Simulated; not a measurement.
# Ca31F64: results and run times by method

The system is a supercell of composition Ca31F64 with a charge of −1 per cell. A run at the HSE06 level (95 atoms, 1×1×1 shifted k mesh) needed 2.0 min, on one NVIDIA GB300 GPU and 8 threads of an Arm Neoverse V2. Every run below took under five minutes.

Cell: 95 atoms, edges of 10.843 Å, angles of 90°, 13.42 Å³ per atom. Single point with forces, populations and analysis of states, run with an electronic-structure code. Settings: plane waves to 420 eV with PAW; a 1×1×1 shifted k mesh; spin-polarised; symmetry off. HSE06 took 2.0 min on one NVIDIA GB300 GPU and 8 threads of an Arm Neoverse V2. Result: gap 0.38 eV, largest force 0.117 eV/Å, net moment 1.00 μB.

Starting cell: 95 atoms, edges of 10.843 Å, angles of 90°, 13.42 Å³ per atom. Its atoms' positions may differ from those above. Relaxation of the atoms, run with an electronic-structure code. Further output: populations. Settings: plane waves to 420 eV with PAW; a 1×1×1 shifted k mesh; spin-polarised; symmetry off. PBEsol took 15 s on one NVIDIA GB300 GPU and 8 threads of an Arm Neoverse V2. Result: gap 0.13 eV, net moment 1.00 μB.

The HSE06 run was launched with `dft run in.yaml --threads 8 --pin off --max-ram 118750MiB --runs-dir r --events-out ev --progress --plain --backend cuda --devices 0,`.

Times are wall-clock times, each measured once on a host shared with other jobs, which makes it rough. Other jobs may have used the GPU too. The times of the program are those of a development build of December 2026. With spin, its times can include a search for a lower state. Gaps lie between the cell's highest filled and lowest empty level on the k mesh. The results hold for the settings shown, and need not be converged.
